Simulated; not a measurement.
# Cu3Zn at 3 levels of theory: results, times and hardware

The system is a crystal of composition Cu3Zn. A run at the r²SCAN level (4 atoms, 18×18×6 k mesh) finished in 3.6 min, on 1 thread of an Arm Neoverse V2. Every run below took under five minutes.

Cell: 4 atoms, space group P-6m2, edges of 2.615, 2.615 and 8.450 Å, angles of 90°, 90° and 120°, 12.51 Å³ per atom. Single points with forces, stress, bands on a path, DOS, Bader charges, populations and fields on a grid, run with an electronic-structure code. Settings: an 18×18×6 k mesh; no spin polarisation. Hardware for each run: 1 thread of an Arm Neoverse V2.
- LDA (plane waves to 420 eV with PAW): 2.2 min; no gap, pressure −12.8 GPa, largest force 0.064 eV/Å
- PBE (plane waves to 420 eV with PAW): 2.0 min; no gap, pressure 0.0 GPa, largest force 0.000 eV/Å
- r²SCAN (plane waves to 500 eV with PAW): 3.6 min; no gap, pressure −5.9 GPa, largest force 0.030 eV/Å

No ratio to PBE is drawn for r²SCAN, since the runs differ in settings.

The r²SCAN run was launched with `dft run input.yaml --threads 1 --pin off --max-ram 2560MiB --backend cpu --events-out ev --progress --plain --runs-dir out`.

Each time is the wall time of a single run on a host shared with other jobs, which makes it rough. The program was a development build of December 2026, and later builds may differ in speed. The results hold for the settings shown, and need not be converged.
